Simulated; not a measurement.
# What r²SCAN and CCSD(T) cost for C6H9Ga

C6H9Ga has 16 atoms, and is taken here as neutral and with spin multiplicity 1. A run at the CCSD(T)/def2-SVP level (161 basis functions) needed 52 s, on 4 threads of an Arm Neoverse V1. Every run below took under a minute.

Neighbour distances: Ga–C 2.09 to 2.45 Å, C–C 1.30 to 1.53 Å, C–H 1.09 to 1.11 Å. Single points, computed with an electronic-structure code. Hardware for each run: 4 threads of an Arm Neoverse V1.
- MP2 (def2-TZVPP, 360 functions; 15 frozen orbitals): 12 s; energy −2156.91744 hartree, correlation energy −1.20120 hartree
- CCSD(T) (def2-SVP, 161 functions; 15 frozen orbitals): 52 s; energy −2156.32820 hartree, correlation energy −1.11536 hartree

No cost ratio is given, since the runs differ in settings.

Another geometry was used too. Neighbour distances: Ga–C 2.25 to 2.35 Å, C–C 1.27 to 1.53 Å, C–H 1.07 to 1.10 Å. Single point, computed with an electronic-structure code. Settings: def2-SVP (161 functions); no search from other starts. r²SCAN-D4 took 2.9 s on 4 threads of an Arm Neoverse V1. Result: energy −2158.27302 hartree.

The CCSD(T)/def2-SVP run was launched with `dft run input.yaml --threads 4 --pin off --max-ram 7830MiB --events-out events.jsonl --progress --plain --runs-dir runs`.

Each time is the wall time of a single run on a shared host, where other jobs can slow it. The times of the program are those of a development build of December 2026. Unless noted, its times include a search for a lower state from other starts. The results hold for the settings shown, and need not be converged.
